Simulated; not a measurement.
# VCu3S4 at 2 levels of theory: results, times and hardware

The system is a crystal of composition VCu3S4. A run at the r²SCAN level (8 atoms, 6×6×6 k mesh) finished in 93 s, on 1 thread of an Arm Neoverse V1. Every run below took under five minutes.

Starting cell: 8 atoms, space group P-42m, edges of 5.315, 5.315 and 5.173 Å, angles of 90°, 18.27 Å³ per atom. Relaxation of cell and atoms, computed with an electronic-structure code. Further output: fields on a grid. Settings: plane waves to 420 eV with PAW; a 6×6×6 k mesh; no spin polarisation. PBE took 2.5 min on 1 thread of an Arm Neoverse V1. Result: relaxed volume 18.28 Å³/atom, gap 0.77 eV.

Another cell: 8 atoms, space group P-42m, edges of 5.319, 5.319 and 5.168 Å, angles of 90°, 18.28 Å³ per atom. Single point with forces and stress, run with an electronic-structure code. Settings: plane waves to 500 eV with PAW; a 6×6×6 k mesh; no spin polarisation. r²SCAN took 93 s on 1 thread of an Arm Neoverse V1. Result: gap 0.89 eV, pressure −2.2 GPa, largest force 0.216 eV/Å.

The r²SCAN run was launched with `dft run input.yaml --threads 1 --pin off --max-ram 2560MiB --backend cpu --events-out ev --progress --plain --runs-dir out`.

Times are wall-clock times, each measured once on a shared host, where other jobs can slow it. The program was a development build of December 2026, and later builds may differ in speed. Gaps are read on the k mesh, which can miss the band edges. Results belong to these settings; their convergence is not shown here.
